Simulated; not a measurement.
# OsAl2 at 2 levels of theory: results, times and hardware

The system is a periodic cell of composition OsAl2. A relaxation of cell and atoms at the r²SCAN+rVV10 level (3 atoms, 8×8×8 k mesh) finished in 41 s, on 2 threads of an Intel Xeon at 2.5 GHz (Skylake/Cascade Lake). Every run below took under a minute.

Starting cell: 3 atoms, edges of 4.142 Å, angles of 59.9°, 16.70 Å³ per atom. Relaxation of cell and atoms, computed with an electronic-structure code. Further output: fields on a grid. Settings: plane waves to 500 eV with PAW; an 8×8×8 k mesh; no spin polarisation. r²SCAN+rVV10 took 41 s on 2 threads of an Intel Xeon at 2.5 GHz (Skylake/Cascade Lake). Result: relaxed volume 16.65 Å³/atom, no gap.

Starting cell: 3 atoms, space group R-3m, edges of 4.861 Å, angles of 39.2°, 13.78 Å³ per atom. Relaxation of cell and atoms, run with an electronic-structure code. Settings: plane waves to 420 eV with PAW; an 8×8×8 k mesh; no spin polarisation. PBEsol took 49 s on 2 threads of an Intel Xeon at 2.5 GHz (Skylake/Cascade Lake). Result: relaxed volume 16.70 Å³/atom, no gap.

The r²SCAN+rVV10 run was launched with `dft run input.yaml --threads 2 --pin off --max-ram 2211MiB --backend cpu --events-out ev --progress --plain --runs-dir out`.

Each time is the wall time of a single run on a shared host, where other jobs can slow it. The program was a development build of December 2026, and later builds may differ in speed. The results hold for the settings shown, and need not be converged.
